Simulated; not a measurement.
# SrO2 at 5 levels of theory: results, times and hardware

The system is a periodic cell of composition SrO2. A run at the HSE06 level (12 atoms, 2×4×4 k mesh) took 49 s, on one NVIDIA H100 GPU and 2 threads of an AMD EPYC 7R13 (Zen 3). Every run below took under five minutes.

Cell: 12 atoms, edges of 8.457, 4.896 and 4.402 Å, angles of 90°, 15.19 Å³ per atom. Single points with forces, stress and bands on a path, run with an electronic-structure code. Settings: no spin polarisation. Each one ran with one NVIDIA H100 GPU and 2 threads of an AMD EPYC 7R13 (Zen 3).

| Method | Basis | k mesh | Gap (eV) | Pressure (GPa) | Largest force (eV/Å) | Wall time | Notes |
| --- | --- | --- | --- | --- | --- | --- | --- |
| PBE | PAW, 420 eV | 4×6×6 | 2.25 | 2.3 | 0.139 | 7.6 s | also fields on a grid |
| r²SCAN | PAW, 500 eV | 4×6×6 | 2.76 | 0.0 | 0.002 | 4.3 s |  |
| HSE06 | PAW, 420 eV | 2×4×4 | 4.27 | −0.8 | 0.638 | 49 s | also fields on a grid |
| PBE0 | PAW, 420 eV | 2×4×4 | 5.03 | −0.9 | 0.633 | 36 s | also fields on a grid |

No ratio to PBE is drawn for r²SCAN, HSE06 or PBE0, since the runs differ in settings.

Starting cell: 12 atoms, space group Cmcm, edges of 8.394, 4.936 and 5.148 Å, angles of 90°, 17.77 Å³ per atom. Relaxations of cell and atoms, computed with an electronic-structure code. Further output: fields on a grid. Settings: a 4×6×4 k mesh; no spin polarisation. Hardware for each run: one NVIDIA H100 GPU and 2 threads of an AMD EPYC 7R13 (Zen 3).

| Method | Basis | Relaxed volume (Å³/atom) | Gap (eV) | Wall time |
| --- | --- | --- | --- | --- |
| PBEsol | PAW, 420 eV | 17.02 | 2.59 | 17 s |
| r²SCAN | PAW, 500 eV | 15.19 | 2.76 | 1.8 min |

No cost ratio is given, since the runs differ in settings.

Each time is the wall time of a single run on a host shared with other jobs, which makes it rough. Other jobs may have used the GPU too. The program was a development build of December 2026, and later builds may differ in speed. Gaps are read on the k mesh, which can miss the band edges. Results belong to these settings; their convergence is not shown here.
